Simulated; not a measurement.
# How long does CCSD(T) take for C3H6N2O?

C3H6N2O (SMILES CNC(=O)C=N) has 12 atoms, and is taken here as neutral and with spin multiplicity 1. A run at the CCSD(T)/def2-SVP level (114 basis functions) finished in 18 s, on 2 threads of an AMD EPYC 7R43 (Zen 3). Every run below took under a minute.

Neighbour distances include: C–O 1.22 Å, C–N 1.27 to 1.44 Å, C–C 1.51 Å, N–H 1.02 to 1.03 Å. Single points, computed with an electronic-structure code. Each run used 2 threads of an AMD EPYC 7R43 (Zen 3).

| Method | Basis | Energy (hartree) | Correlation energy (hartree) | Wall time | Notes |
| --- | --- | --- | --- | --- | --- |
| MP2 | def2-TZVPP (270 functions) | −302.09904 | −1.12517 | 8.7 s | 6 frozen orbitals |
| CCSD(T) | def2-SVP (114 functions) | −301.61093 | −0.98515 | 18 s | 6 frozen orbitals |

No cost ratio is given, since the runs differ in settings.

Another geometry was used too. Neighbour distances include: C–O 1.22 Å, C–N 1.26 to 1.44 Å, C–C 1.50 Å, N–H 1.01 to 1.02 Å. Single point, computed with an electronic-structure code. Settings: def2-SVP (114 functions); no search from other starts. r²SCAN-D4 took 2.0 s on 2 threads of an AMD EPYC 7R43 (Zen 3). Result: energy −302.25909 hartree.

The CCSD(T)/def2-SVP run was launched with `dft run input.yaml --threads 2 --pin off --max-ram 4350MiB --events-out events.jsonl --progress --plain --runs-dir runs`.

Times are wall-clock times, each measured once on a host shared with other jobs, which makes it rough. The program was a development build of December 2026, and later builds may differ in speed. Unless noted, its times include a search for a lower state from other starts. Results belong to these settings; their convergence is not shown here.
